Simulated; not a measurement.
CHF2NSi: results and run times by method

CHF2NSi has 6 atoms, and is taken here with a charge of −1 and with spin multiplicity 2. A run at the revPBE0-D3(BJ)-ATM/cc-pVTZ-DK level (168 basis functions) finished in 6.5 s, on 2 threads of an Arm Neoverse V2. Every run below took under a minute.

Neighbour distances include: Si–F 1.58 Å, Si–N 1.76 Å, Si–C 1.75 Å, C–F 1.31 Å. Single point, computed with an electronic-structure code. Settings: 6-31++G** (100 functions); unrestricted. BHLYP-D4 took 10 s on 2 threads of an Arm Neoverse V2. Result: energy −582.48305 hartree.

Another geometry was used too. Neighbour distances include: Si–F 1.58 Å, Si–N 1.69 Å, Si–C 1.77 Å, C–F 1.26 Å. The geometry need not be a minimum. Single point, run with an electronic-structure code. Settings: cc-pVTZ-DK (168 functions); unrestricted. revPBE0-D3(BJ)-ATM took 6.5 s on 2 threads of an Arm Neoverse V2. Result: energy −583.34922 hartree.

The revPBE0-D3(BJ)-ATM/cc-pVTZ-DK run was launched with:
    dft run in.yaml --threads 2 --pin off --events-out ev --progress --plain --max-ram 4352MiB

Times are wall-clock times, each measured once on a host shared with other jobs, which makes it rough. The program was a development build of December 2026, and later builds may differ in speed. Unless noted, its times include a search for a lower state from other starts. The results hold for the settings shown, and need not be converged.
